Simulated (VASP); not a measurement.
# OICl: results and run times by method

The system is a crystal of composition OICl. A run at the r²SCAN level (6 atoms, 6×6×4 k mesh) took 6.2 min in VASP, with 1 MPI rank on an AMD EPYC (Zen 5). Every run below took under ten minutes.

Cell: 6 atoms, space group P4/nmm, edges of 4.065, 4.065 and 7.690 Å, angles of 90°, 21.17 Å³ per atom. Single point with forces and stress, run with VASP 6.6.1. Settings: plane waves to 660 eV with PAW (Cl, I, O); a 6×6×4 k mesh; no spin polarisation. r²SCAN took 6.2 min with 1 MPI rank on an AMD EPYC (Zen 5). Result: no gap, pressure −4.3 GPa, largest force 0.953 eV/Å.

The forces show that the atoms are well away from equilibrium. The time of r²SCAN includes a first step with PBE, which took 93 s.

Another cell: 6 atoms, space group P4/nmm, edges of 4.273, 4.273 and 7.243 Å, angles of 90°, 22.05 Å³ per atom. Single point with forces and stress, computed with VASP 6.6.1. Settings: plane waves to 600 eV with PAW (Cl, I, O); an 8×8×5 k mesh; no spin polarisation. PBE took 3.1 min with 1 MPI rank on an Intel Xeon Platinum 8375C (Ice Lake). Result: no gap, pressure −5.7 GPa, largest force 1.289 eV/Å.

The forces show that the atoms are well away from equilibrium.

Each step of the r²SCAN run was launched with `mpirun -np 1 vasp_std > vasp.out`.

Times are wall-clock times, each measured once on a shared host, where other jobs can slow it. Results belong to these settings; their convergence is not shown here.
